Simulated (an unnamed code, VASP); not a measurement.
# What r²SCAN cost for RuS2

The system is a crystal of composition RuS2. A relaxation of cell and atoms at the r²SCAN+rVV10 level (6 atoms, 12×12×2 k mesh) took 89 s in the unnamed code, on 2 threads of an Intel Xeon Platinum 8488C (Sapphire Rapids).

Starting cell: 6 atoms, space group P6_3mc, edges of 3.396, 3.396 and 10.205 Å, angles of 90°, 90° and 120°, 16.99 Å³ per atom. Relaxation of cell and atoms, run with the unnamed code. Settings: plane waves to 500 eV with PAW; a 12×12×2 k mesh; no spin polarisation. r²SCAN+rVV10 took 89 s on 2 threads of an Intel Xeon Platinum 8488C (Sapphire Rapids). Result: relaxed volume 17.50 Å³/atom, no gap.

The cell is the same as at the start above. Single point with forces and stress, run with VASP 6.6.1. Settings: plane waves to 520 eV with PAW (Ru_pv, S); a 9×9×2 k mesh; no spin polarisation; PBEsol with 1 MPI rank on an Intel Xeon 6975P-C (Granite Rapids). Result: no gap, pressure −0.1 GPa, largest force 0.012 eV/Å.

The r²SCAN+rVV10 run was launched with `dft run input.yaml --threads 2 --pin off --max-ram 2211MiB --backend cpu --events-out ev --progress --plain --runs-dir out`.

Times are wall-clock times, each measured once on a host shared with other jobs, which makes it rough. The unnamed code was a development build of December 2026, and later builds may differ in speed. Results belong to these settings; their convergence is not shown here.
